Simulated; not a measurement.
# How long does HSE06 take for Si47C47Te?

The system is a supercell of composition Si47C47Te with a charge of +1 per cell. A run at the HSE06 level (95 atoms, 1×1×1 shifted k mesh) needed 3.0 min, on 8 threads of an Intel Xeon 6975P-C (Granite Rapids), building on an earlier run.

Cell: 95 atoms, edges of 10.718, 10.718 and 10.129 Å, angles of 90°, 90° and 120°, 10.61 Å³ per atom. Single points with forces, run with an electronic-structure code. Settings: spin-polarised; total moment held. Each one ran with 8 threads of an Intel Xeon 6975P-C (Granite Rapids).
- PBE (plane waves to 420 eV with PAW (an earlier set); 2×2×2 shifted mesh; started from an earlier run; also populations, field gradients and analysis of states): 32 s; gap 0.38 eV, largest force 0.062 eV/Å, net moment 3.00 μB
- r²SCAN (plane waves to 500 eV with PAW (an earlier set); 1×1×1 shifted mesh): 21 s; gap 0.86 eV, largest force 0.215 eV/Å, net moment 3.00 μB
- HSE06 (plane waves to 420 eV with PAW (an earlier set); 1×1×1 shifted mesh; started from an earlier run; also populations, field gradients and analysis of states): 3.0 min; largest force 0.449 eV/Å

No ratio to PBE is drawn for r²SCAN or HSE06, since the runs differ in settings. At one k point in this cell, the results of HSE06 may be off.

The HSE06 run was launched with `dft run input.yaml --threads 8 --pin off --max-ram 18841MiB --backend cpu --events-out ev --progress --plain --runs-dir out`.

Times are wall-clock times, each measured once on a host shared with other jobs, which makes it rough. The times of the program are those of a development build of December 2026. With spin, its times can include a search for a lower state. Gaps lie between the cell's highest filled and lowest empty level on the k mesh. The results hold for the settings shown, and need not be converged.
